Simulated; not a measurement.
ScCl at 11 levels of theory: results, times and hardware

ScCl has 2 atoms, and is taken here as neutral and with spin multiplicity 1. A run at the CCSD(T)/def2-QZVPP level (163 basis functions) finished in 7.0 s, on one NVIDIA H100 GPU and 2 threads of an AMD EPYC 7R13 (Zen 3).

Neighbour distances: Sc–Cl 2.22 Å. Single points, run with an electronic-structure code.

Method    Basis                       Energy (hartree)  Correlation energy (hartree)  Wall time  Hardware                                            Notes
PBE       def2-SVP (49 functions)     −1220.26066       –                             17 s       1 thread, AMD EPYC 7R13 (Zen 3)                     unrestricted
r²SCAN    def2-SVP (49 functions)     −1220.61304       –                             31 s       1 thread, AMD EPYC 7R13 (Zen 3)                     unrestricted
HF        def2-SVP (49 functions)     −1219.07246       –                             3.0 s      1 thread, AMD EPYC 7R13 (Zen 3)                     unrestricted
B3LYP     def2-SVP (49 functions)     −1220.70433       –                             8.0 s      1 thread, AMD EPYC 7R13 (Zen 3)                     unrestricted
PBE0      def2-SVP (49 functions)     −1220.33026       –                             7.0 s      1 thread, AMD EPYC 7R13 (Zen 3)                     unrestricted
ωB97M-V   def2-SVP (49 functions)     −1220.61057       –                             23 s       1 thread, AMD EPYC 7R13 (Zen 3)                     unrestricted
B2PLYP    def2-SVP (49 functions)     −1220.28663       –                             13 s       1 thread, AMD EPYC 7R13 (Zen 3)                     14 frozen orbitals; unrestricted
RPA@PBE   def2-SVP (49 functions)     −1219.34890       −0.32446                      16 s       1 thread, AMD EPYC 7R13 (Zen 3)                     14 frozen orbitals; unrestricted
CCSD(T)   def2-SVP (49 functions)     −1219.25751       −0.20840                      1.3 s      1 thread, AMD EPYC 7R13 (Zen 3)                     14 frozen orbitals
CCSD(T)   def2-QZVPP (163 functions)  −1219.63919       −0.30496                      7.0 s      1 × NVIDIA H100 + 2 threads, AMD EPYC 7R13 (Zen 3)  14 frozen orbitals
CCSDT(Q)  def2-SVP (49 functions)     −1219.25898       −0.20988                      4.7 s      1 thread, AMD EPYC 7R13 (Zen 3)                     14 frozen orbitals
CCSDTQ    def2-SVP (49 functions)     −1219.25882       −0.20971                      9.5 s      1 × NVIDIA H100 + 2 threads, AMD EPYC 7R13 (Zen 3)  14 frozen orbitals

With matching settings and hardware, CCSDT(Q)/def2-SVP took about 3.5 times as long as CCSD(T)/def2-SVP. No ratio to CCSD(T)/def2-SVP is drawn for CCSDTQ/def2-SVP, since the runs differ in hardware. ⟨S²⟩ of the unrestricted determinant reaches 1.00, against 0.00 for a pure spin state. CCSDTQ/def2-SVP lies 1.31 millihartree below CCSD(T)/def2-SVP.

The CCSD(T)/def2-QZVPP run was launched with:
    dft run in.yaml --threads 2 --pin off --events-out ev --progress --plain --max-ram 24576MiB --backend cuda --devices 0, --max-vram 18GiB

Times are wall-clock times, each measured once on a shared host, where other jobs can slow it. Other jobs may have used the GPU too. The program was a development build of December 2026, and later builds may differ in speed. Unless noted, its times include a search for a lower state from other starts. The results hold for the settings shown, and need not be converged.
